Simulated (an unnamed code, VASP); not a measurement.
# KAsO3 at 2 levels of theory: results, times and hardware

The system is a crystal of composition KAsO3. A relaxation of cell and atoms at the r²SCAN+rVV10 level (10 atoms, 8×8×4 k mesh) needed 75 s in the unnamed code, on 4 threads of an Arm Neoverse V1.

Starting cell: 10 atoms, space group Cmcm, edges of 6.041, 6.041 and 7.025 Å, angles of 90°, 90° and 153°, 11.63 Å³ per atom. Relaxation of cell and atoms, computed with the unnamed code. Settings: plane waves to 500 eV with PAW; an 8×8×4 k mesh; no spin polarisation. r²SCAN+rVV10 took 75 s on 4 threads of an Arm Neoverse V1. Result: relaxed volume 11.47 Å³/atom, gap 1.99 eV.

The cell is the same as at the start above. Single point with forces and stress, computed with VASP 6.6.1. Settings: plane waves to 600 eV with PAW (As, K_sv, O); a 6×6×4 k mesh; no spin polarisation; PBEsol with 1 MPI rank on an AMD EPYC (Zen 5). Result: gap 1.28 eV, pressure 1.1 GPa, largest force 0.104 eV/Å.

The r²SCAN+rVV10 run was launched with `dft run input.yaml --threads 4 --pin off --max-ram 4608MiB --backend cpu --events-out ev --progress --plain --runs-dir out`.

Times are wall-clock times, each measured once on a host shared with other jobs, which makes it rough. The unnamed code was a development build of December 2026, and later builds may differ in speed. Gaps are read on the k mesh, which can miss the band edges. Results belong to these settings; their convergence is not shown here.
